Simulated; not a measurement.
# The cost of calculations on GaSiH6Cl

GaSiH6Cl has 9 atoms, and is taken here as neutral and with spin multiplicity 1. A run at the CCSD(T)/def2-TZVPP level (216 basis functions) took 57 s, on 4 threads of an Arm Neoverse V2.

Neighbour distances: Ga–Cl 2.17 Å, Ga–H 1.56 Å, Si–H 1.48 to 1.51 Å. No bond of normal length joins GaH2Cl and SiH4, which come within 2.08 Å. The geometry need not be a minimum. Single points, computed with an electronic-structure code. Hardware for each run: 4 threads of an Arm Neoverse V2.

| Method | Basis | Energy (hartree) | Correlation energy (hartree) | HOMO–LUMO gap (eV) | Wall time | Notes |
| --- | --- | --- | --- | --- | --- | --- |
| BLYP-D4 | def2-TZVPP (216 functions) | −2678.26078 | – | – | 1.5 s |  |
| PBE-D4 | def2-TZVPP (216 functions) | −2677.55511 | – | – | 1.6 s |  |
| B97M-V | def2-TZVPP (216 functions) | −2677.64202 | – | – | 5.5 s |  |
| r²SCAN-D4 | def2-TZVPP (216 functions) | −2678.12913 | – | – | 3.1 s |  |
| HF | STO-3G (42 functions) | −2644.57851 | – | – | 0.15 s |  |
| B3LYP-D4 | def2-TZVPP (216 functions) | −2678.30795 | – | – | 1.9 s |  |
| PBE0-D4 | def2-TZVPP (216 functions) | −2677.66869 | – | 6.95 | 2.2 s |  |
| ωB97M-V | def2-TZVPP (216 functions) | −2678.02702 | – | – | 6.5 s |  |
| PBE-QIDH | def2-TZVPP (216 functions) | −2677.16100 | – | – | 3.3 s | 19 frozen orbitals |
| MP2 | def2-QZVPP (409 functions) | −2676.14039 | −0.84955 | – | 18 s | 19 frozen orbitals |
| RPA@PBE | def2-TZVPP (216 functions) | −2676.17596 | −1.01200 | – | 3.0 s | 19 frozen orbitals |
| CCSD(T) | def2-TZVPP (216 functions) | −2675.87217 | −0.64411 | – | 57 s | 19 frozen orbitals |

On like hardware and at like settings, PBE-QIDH/def2-TZVPP took about 2.1 times as long as PBE-D4/def2-TZVPP, RPA@PBE/def2-TZVPP about 1.9 times and CCSD(T)/def2-TZVPP about 37 times. No ratio to PBE-D4/def2-TZVPP is drawn for MP2/def2-QZVPP, since the runs differ in settings.

The CCSD(T)/def2-TZVPP run was launched with `dft run in.yaml --threads 4 --pin off --events-out ev --progress --plain --max-ram 9574MiB`.

Each time is the wall time of a single run on a host shared with other jobs, which makes it rough. The program was a development build of December 2026, and later builds may differ in speed. Unless noted, its times include a search for a lower state from other starts. The results hold for the settings shown, and need not be converged.
